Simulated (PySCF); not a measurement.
The cost of calculations on C6H10FP

C6H10FP (SMILES C=P1(C)CC=C(F)C1) has 18 atoms, and is taken here as neutral and with spin multiplicity 1. An NMR calculation at the PBE0/pcSseg-1 level (193 basis functions) took 30 s in PySCF, on 1 thread of an Arm Neoverse V2. Every run below took under a minute.

Neighbour distances: C–P 1.70 to 1.92 Å, C–F 1.35 Å, C–C 1.32 to 1.49 Å, C–H 1.08 to 1.10 Å. NMR calculations, run with PySCF 2.14.0 (with in-house routines). Settings: pcSseg-1 (193 functions); density fitting. Each one ran with 1 thread of an Arm Neoverse V2.

Method     Mean C shielding (ppm)  Mean H shielding (ppm)  HOMO–LUMO gap (eV)  Wall time  Notes
B97-2      124.2                   29.65                   5.76                29 s       continuum solvent, chloroform
CAM-B3LYP  120.3                   29.74                   8.20                57 s
PBE0       123.2                   29.61                   5.83                30 s       also field gradients

No ratio to B97-2 is drawn for CAM-B3LYP or PBE0, since the runs differ in settings.

Times are wall-clock times, each measured once on a host shared with other jobs, which makes it rough. Results belong to these settings; their convergence is not shown here.
